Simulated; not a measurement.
C3H7BFN: results and run times by method

C3H7BFN (SMILES BC(C)(F)C=N) has 13 atoms, and is taken here as neutral and with spin multiplicity 1. A geometry optimisation at the PBE0/6-31G level (68 basis functions) needed 3.7 min, on 1 thread of an Arm Neoverse N1. Every run below took under five minutes.

Neighbour distances at the start include: C–F 1.39 Å, C–N 1.30 Å, C–C 1.49 to 1.50 Å, B–C 1.59 Å. Geometry optimisations, run with an electronic-structure code.

Method    Basis                  Energy (hartree)  Dipole (D)  Wall time  Hardware
B3LYP-D4  STO-3G (37 functions)  −294.01046        2.72        1.7 min    1 thread, Arm Neoverse V2
PBE0      6-31G (68 functions)   −297.51961        4.99        3.7 min    1 thread, Arm Neoverse N1

No cost ratio is given, since the runs differ in hardware and settings.

The PBE0/6-31G run was launched with:
    dft run input.yaml --threads 1 --pin off --max-ram 2048MiB --backend cpu --events-out ev --progress --plain --runs-dir out

Each time is the wall time of a single run on a shared host, where other jobs can slow it. The times of the program are those of a development build of December 2026. Unless noted, its times include a search for a lower state from other starts. Results belong to these settings; their convergence is not shown here.
